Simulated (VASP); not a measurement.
# The cost of calculations on Na2C8H4O9

The system is a periodic cell of composition Na2C8H4O9. A run at the r²SCAN-D3(BJ) level (23 atoms, 6×4×2 k mesh) took 40 min in VASP, with 1 MPI rank on an AMD EPYC (Zen 5).

Cell: 23 atoms, space group P1, edges of 3.660, 8.147 and 9.418 Å, angles of 90°, 98.2° and 90°, 12.09 Å³ per atom. Single points with forces and stress, computed with VASP 6.6.1. Settings: a 6×4×2 k mesh; no spin polarisation. Hardware for each run: 1 MPI rank on an AMD EPYC (Zen 5).
- PBE-D3(BJ) (plane waves to 600 eV with PAW (C, H, Na_pv, O)): 14 min; gap 2.61 eV, pressure −0.1 GPa, largest force 1.139 eV/Å
- r²SCAN-D3(BJ) (plane waves to 660 eV with PAW (C, H, Na_pv, O)): 40 min; gap 2.97 eV, pressure −2.7 GPa, largest force 0.992 eV/Å

No cost ratio is given, since the runs differ in settings. The forces show that the atoms are well away from equilibrium. The time of r²SCAN-D3(BJ) includes a first step with PBE, which took 12 min.

Each step of the r²SCAN-D3(BJ) run was launched with `mpirun -np 1 vasp_std > vasp.out`.

Each time is the wall time of a single run on a host shared with other jobs, which makes it rough. Gaps are read on the k mesh, which can miss the band edges. The results hold for the settings shown, and need not be converged.
